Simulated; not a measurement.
# The cost of calculations on Pb8Te3Se5

The system is a periodic cell of composition Pb8Te3Se5. A run at the r²SCAN level (64 atoms, 1×1×1 shifted k mesh) needed 16 s, on one NVIDIA H100 GPU and 4 threads of an AMD EPYC 7R13 (Zen 3). Every run below took under a minute.

Cell: 64 atoms, edges of 12.481 Å, angles of 90°, 30.38 Å³ per atom. Single point with forces, populations and analysis of states, computed with an electronic-structure code. Settings: plane waves to 500 eV with PAW; a 1×1×1 shifted k mesh; no spin polarisation; symmetry off. r²SCAN took 16 s on one NVIDIA H100 GPU and 4 threads of an AMD EPYC 7R13 (Zen 3). Result: gap 1.40 eV, largest force 0.031 eV/Å.

Starting cell: 64 atoms, edges of 12.458 Å, angles of 90°, 30.21 Å³ per atom. Relaxation of the atoms and part of the cell, run with an electronic-structure code. Further output: populations. Settings: plane waves to 420 eV with PAW; a 1×1×1 shifted k mesh; no spin polarisation; symmetry off. PBEsol took 16 s on one NVIDIA H100 GPU and 4 threads of an AMD EPYC 7R13 (Zen 3). Result: relaxed volume 30.38 Å³/atom, gap 1.10 eV.

The r²SCAN run was launched with `dft run in.yaml --threads 4 --pin off --max-ram 61750MiB --runs-dir r --events-out ev --progress --plain --backend cuda --devices 0, --max-vram 37GiB`.

Times are wall-clock times, each measured once on a shared host, where other jobs can slow it. Other jobs may have used the GPU too. The program was a development build of December 2026, and later builds may differ in speed. Gaps are read on the k mesh, which can miss the band edges. Results belong to these settings; their convergence is not shown here.
